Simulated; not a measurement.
# How long does r²SCAN take for Ga4As3N?

The system is a periodic cell of composition Ga4As3N. A run at the r²SCAN level (64 atoms, 1×1×1 shifted k mesh) took 17 s, on one NVIDIA H100 GPU and 4 threads of an AMD EPYC 7R13 (Zen 3).

Cell: 64 atoms, edges of 10.719 Å, angles of 90°, 19.24 Å³ per atom. Single point with forces, populations and analysis of states, computed with an electronic-structure code. Settings: plane waves to 500 eV with PAW; a 1×1×1 shifted k mesh; no spin polarisation; symmetry off. r²SCAN took 17 s on one NVIDIA H100 GPU and 4 threads of an AMD EPYC 7R13 (Zen 3). Result: gap 1.08 eV, largest force 0.102 eV/Å.

Starting cell: 64 atoms, space group P1, edges of 10.739 Å, angles of 90°, 19.35 Å³ per atom. Relaxation of the atoms and part of the cell, run with an electronic-structure code. Further output: populations and fields on a grid. Settings: plane waves to 420 eV with PAW; a 1×1×1 shifted k mesh; no spin polarisation; symmetry off. PBEsol took 41 s on one NVIDIA H100 GPU and 4 threads of an AMD EPYC 7R13 (Zen 3). Result: relaxed volume 19.24 Å³/atom, gap 0.74 eV.

The r²SCAN run was launched with `dft run in.yaml --threads 4 --pin off --max-ram 61750MiB --runs-dir r --events-out ev --progress --plain --backend cuda --devices 0, --max-vram 37GiB`.

Times are wall-clock times, each measured once on a shared host, where other jobs can slow it. Other jobs may have used the GPU too. The program was a development build of December 2026, and later builds may differ in speed. Gaps are read on the k mesh, which can miss the band edges. Results belong to these settings; their convergence is not shown here.
